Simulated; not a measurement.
# Timings for Li5Al3: PBE, CCSD(T) and more

Li5Al3 has 8 atoms, and is taken here as neutral and with spin multiplicity 1. A run at the CCSD(T)/def2-TZVPP level (221 basis functions) finished in 51 s, on 4 threads of an Arm Neoverse V2, building on an earlier run. Every run below took under a minute.

Neighbour distances: Al–Al 2.56 to 2.66 Å, Li–Al 2.55 to 2.74 Å, Li–Li 2.95 Å. Single points, computed with an electronic-structure code. Settings: no search from other starts. Each run used 4 threads of an Arm Neoverse V2.

| Method | Basis | Energy (hartree) | Correlation energy (hartree) | HOMO–LUMO gap (eV) | Dipole (D) | Wall time | Notes |
| --- | --- | --- | --- | --- | --- | --- | --- |
| BLYP-D4 | def2-TZVP (181 functions) | −764.93841 | – | 0.96 | – | 2.5 s | started from an earlier run |
| PBE-D4 | def2-TZVP (181 functions) | −764.44760 | – | 1.05 | – | 2.0 s | started from an earlier run |
| B97M-V | def2-TZVP (181 functions) | −764.89539 | – | 1.11 | – | 8.5 s | started from an earlier run |
| r²SCAN-D4 | def2-TZVP (181 functions) | −764.84393 | – | 1.27 | 4.15 | 4.8 s | started from an earlier run; also forces |
| HF | 6-31G (84 functions) | −762.89972 | – | 4.74 | – | 0.50 s |  |
| B3LYP-D4 | def2-TZVP (181 functions) | −765.03037 | – | 1.77 | – | 2.9 s | started from an earlier run |
| HSE06-D4 | def2-TZVP (181 functions) | −764.50206 | – | 1.42 | – | 2.4 s | started from an earlier run |
| PBE0-D4 | def2-TZVP (181 functions) | −764.52253 | – | 2.07 | – | 2.5 s | started from an earlier run |
| MP2 | def2-TZVP (181 functions) | −763.47424 | −0.48538 | – | – | 1.8 s | 15 frozen orbitals; started from an earlier run |
| RPA@PBE | def2-TZVP (181 functions) | −763.83692 | −0.89428 | – | – | 3.8 s | 15 frozen orbitals; started from an earlier run |
| CCSD(T) | def2-TZVPP (221 functions) | −763.55017 | −0.56006 | – | – | 51 s | 15 frozen orbitals; started from an earlier run |

No ratio to PBE-D4/def2-TZVP is drawn for the higher levels, because of different settings or a start from an earlier run.

The CCSD(T)/def2-TZVPP run was launched with `dft run in.yaml --threads 4 --pin off --events-out ev --progress --plain --max-ram 3916MiB`.

Each time is the wall time of a single run on a shared host, where other jobs can slow it. The program was a development build of December 2026, and later builds may differ in speed. The results hold for the settings shown, and need not be converged.
